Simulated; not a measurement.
# The cost of calculations on Be3ZnSe4

The system is a crystal of composition Be3ZnSe4. A run at the r²SCAN level (8 atoms, 6×6×6 k mesh) needed 21 s, on 1 thread of an Intel Xeon 6975P-C (Granite Rapids). Every run below took under a minute.

Cell: 8 atoms, space group I-42m, edges of 6.500 Å, angles of 131.7°, 131.7° and 70.7°, 18.76 Å³ per atom. Single points, computed with an electronic-structure code. Settings: a 6×6×6 k mesh; no spin polarisation.

| Method | Basis | Gap (eV) | Pressure (GPa) | Largest force (eV/Å) | Wall time | Hardware | Notes |
| --- | --- | --- | --- | --- | --- | --- | --- |
| PBE | PAW, 420 eV | 2.74 | – | – | 25 s | 1 thread, Intel Xeon at 2.3 GHz | started from an earlier run; also analysis of states |
| r²SCAN | PAW, 500 eV | 3.18 | −1.2 | 0.136 | 21 s | 1 thread, Intel Xeon 6975P-C (Granite Rapids) | also forces and stress |

No ratio is drawn from the two times, since the runs differ in hardware and settings.

The r²SCAN run was launched with `dft run input.yaml --threads 1 --pin off --max-ram 2560MiB --backend cpu --events-out ev --progress --plain --runs-dir out`.

Each time is the wall time of a single run on a shared host, where other jobs can slow it. The times of the program are those of a development build of December 2026. Gaps are read on the k mesh, which can miss the band edges. The results hold for the settings shown, and need not be converged.
